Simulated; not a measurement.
# What r²SCAN and CCSD(T) cost for C2H4OS2

C2H4OS2 (SMILES SC1OC1S) has 9 atoms, and is taken here as neutral and with spin multiplicity 1. A run at the CCSD(T)/def2-SVP level (98 basis functions) finished in 22 s, on 2 threads of an AMD EPYC (Zen 3). Every run below took under a minute.

Neighbour distances include: C–S 1.80 Å, C–O 1.41 to 1.43 Å, C–C 1.47 Å, S–H 1.35 Å. Single points, run with an electronic-structure code. Hardware for each run: 2 threads of an AMD EPYC (Zen 3).

| Method | Basis | Energy (hartree) | Correlation energy (hartree) | Wall time | Notes |
| --- | --- | --- | --- | --- | --- |
| MP2 | def2-TZVPP (233 functions) | −948.93049 | −0.91977 | 20 s | 13 frozen orbitals |
| CCSD(T) | def2-SVP (98 functions) | −948.34465 | −0.79357 | 22 s | 13 frozen orbitals |

No cost ratio is given, since the runs differ in settings.

Another geometry was used too. Neighbour distances include: C–S 1.79 to 1.81 Å, C–O 1.39 Å, C–C 1.47 Å, S–H 1.33 Å. Single point, computed with an electronic-structure code. Settings: def2-SVP (98 functions); no search from other starts. r²SCAN-D4 took 6.3 s on 2 threads of an AMD EPYC (Zen 3). Result: energy −949.67090 hartree, HOMO–LUMO gap 5.84 eV.

The CCSD(T)/def2-SVP run was launched with `dft run input.yaml --threads 2 --pin off --max-ram 5220MiB --events-out events.jsonl --progress --plain --runs-dir runs`.

Times are wall-clock times, each measured once on a shared host, where other jobs can slow it. The program was a development build of December 2026, and later builds may differ in speed. Unless noted, its times include a search for a lower state from other starts. Results belong to these settings; their convergence is not shown here.
